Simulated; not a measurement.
# Timings for C3H10Sn: r²SCAN and PBE0

C3H10Sn (SMILES [CH3][SnH]([CH3])[CH3]) has 14 atoms, and is taken here as neutral and with spin multiplicity 3, which need not be its ground state. A run at the PBE0/def2-TZVPD level (257 basis functions) needed 51 s, on 2 threads of an Arm Neoverse V2.

Neighbour distances: Sn–C 2.17 Å, Sn–H 1.73 Å, C–H 1.10 Å. Single point, run with an electronic-structure code. Settings: def2-TZVPD (257 functions); unrestricted; core potential. PBE0 took 51 s on 2 threads of an Arm Neoverse V2. Result: energy −334.28877 hartree.

Another geometry was used too. Neighbour distances: Sn–C 2.18 Å, Sn–H 1.70 Å, C–H 1.08 Å. Single point, run with an electronic-structure code. Settings: def2-SVP (118 functions); unrestricted; no search from other starts; core potential. r²SCAN-D4 took 5.7 s on 2 threads of an Arm Neoverse V2. Result: energy −334.27604 hartree.

The PBE0/def2-TZVPD run was launched with `dft run input.yaml --threads 2 --pin off --max-ram 4350MiB --events-out events.jsonl --progress --plain --runs-dir runs`.

Times are wall-clock times, each measured once on a shared host, where other jobs can slow it. The program was a development build of December 2026, and later builds may differ in speed. Unless noted, its times include a search for a lower state from other starts. The results hold for the settings shown, and need not be converged.
